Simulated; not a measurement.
# How long does B3LYP take for TaN2H4ClF2?

TaN2H4ClF2 has 10 atoms, and is taken here as neutral and with spin multiplicity 1. A geometry optimisation at the B3LYP/def2-SVP level (126 basis functions) took 93 s, on 2 threads of an Arm Neoverse V2. Every run below took under five minutes.

Neighbour distances at the start: Ta–Cl 2.47 Å, Ta–F 1.93 Å, Ta–N 2.16 Å, N–H 1.06 Å. Geometry optimisation, computed with an electronic-structure code. Settings: def2-SVP (126 functions); core potential. B3LYP took 93 s on 2 threads of an Arm Neoverse V2. Result: energy −828.74557 hartree, dipole 3.71 D.

Neighbour distances at the start: Ta–Cl 2.47 Å, Ta–F 1.93 Å, Ta–N 2.16 Å, N–H 1.06 Å. Geometry optimisation, computed with an electronic-structure code. Settings: def2-SVP (126 functions); core potential. PBE took 78 s on 2 threads of an Arm Neoverse V1. Result: energy −828.24260 hartree, dipole 3.54 D.

The B3LYP run was launched with `dft run input.yaml --threads 2 --pin off --max-ram 3072MiB --backend cpu --events-out ev --progress --plain --runs-dir out`.

Each time is the wall time of a single run on a host shared with other jobs, which makes it rough. The times of the program are those of a development build of December 2026. Unless noted, its times include a search for a lower state from other starts. Results belong to these settings; their convergence is not shown here.
